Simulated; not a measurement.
The cost of calculations on CH5AlBFO

CH5AlBFO (SMILES CB(F)[O][AlH2]) has 10 atoms, and is taken here as neutral and with spin multiplicity 1. A run at the CCSD(T)/def2-SVP level (99 basis functions) took 6.6 s, on 2 threads of an Arm Neoverse V1. Every run below took under ten seconds.

Neighbour distances include: Al–O 1.72 Å, B–F 1.35 Å, B–O 1.35 Å, B–C 1.58 Å. Single points, run with an electronic-structure code. Each one ran with 2 threads of an Arm Neoverse V1.

Method   Basis                       Energy (hartree)  Correlation energy (hartree)  Wall time  Notes
MP2      def2-TZVPP (236 functions)  −482.80832        −0.83196                      4.5 s      9 frozen orbitals
CCSD(T)  def2-SVP (99 functions)     −482.31095        −0.70837                      6.6 s      9 frozen orbitals

No ratio is drawn from the two times, since the runs differ in settings.

Another geometry was used too. Neighbour distances include: Al–O 1.66 Å, B–F 1.33 Å, B–O 1.34 Å, B–C 1.58 Å. Single point, computed with an electronic-structure code. Settings: def2-SVP (99 functions); no search from other starts. r²SCAN-D4 took 1.8 s on 2 threads of an Arm Neoverse V1. Result: energy −483.21192 hartree.

The CCSD(T)/def2-SVP run was launched with:
    dft run input.yaml --threads 2 --pin off --max-ram 4350MiB --events-out events.jsonl --progress --plain --runs-dir runs

Each time is the wall time of a single run on a shared host, where other jobs can slow it. The times of the program are those of a development build of December 2026. Unless noted, its times include a search for a lower state from other starts. The results hold for the settings shown, and need not be converged.
